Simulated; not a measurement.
# How long does RPA@PBE take for C24H48O18Sn6?

C24H48O18Sn6 has 96 atoms, and is taken here as neutral and with spin multiplicity 1. A run at the RPA@PBE/def2-SVP level (984 basis functions) needed 19 s, on one NVIDIA H100 GPU and 11 threads of an AMD EPYC 7R13 (Zen 3), building on an earlier run. Every run below took under a minute.

Neighbour distances include: Sn–Sn 3.26 Å, Sn–O 2.13 to 2.23 Å, Sn–C 2.17 Å, C–O 1.27 Å. Single points, run with an electronic-structure code. Settings: no search from other starts; core potential; started from an earlier run. Each one ran with one NVIDIA H100 GPU and 11 threads of an AMD EPYC 7R13 (Zen 3).
- PBE-D4 (def2-TZVP, 1890 functions; density fitting): 10 s; energy −3582.43956 hartree, HOMO–LUMO gap 3.74 eV
- r²SCAN-D4 (def2-SVP, 984 functions; density fitting; also forces): 7.0 s; energy −3581.62603 hartree, HOMO–LUMO gap 4.26 eV
- PBE0-D4 (def2-TZVP, 1890 functions; density fitting): 17 s; energy −3582.53934 hartree, HOMO–LUMO gap 5.75 eV
- MP2 (def2-SVP, 984 functions; 66 frozen orbitals): 14 s; energy −3570.69673 hartree, correlation energy −7.41467 hartree
- RPA@PBE (def2-SVP, 984 functions; 66 frozen orbitals): 19 s; energy −3574.24834 hartree, correlation energy −11.59419 hartree

No ratio to PBE-D4/def2-TZVP is drawn for the higher levels, because of different settings or a start from an earlier run.

The RPA@PBE/def2-SVP run was launched with `dft run in.yaml --threads 11 --pin off --events-out ev --progress --plain --max-ram 110592MiB --backend cuda --devices 0, --max-vram 75GiB`.

Each time is the wall time of a single run on a host shared with other jobs, which makes it rough. The times of the program are those of a development build of December 2026. Results belong to these settings; their convergence is not shown here.
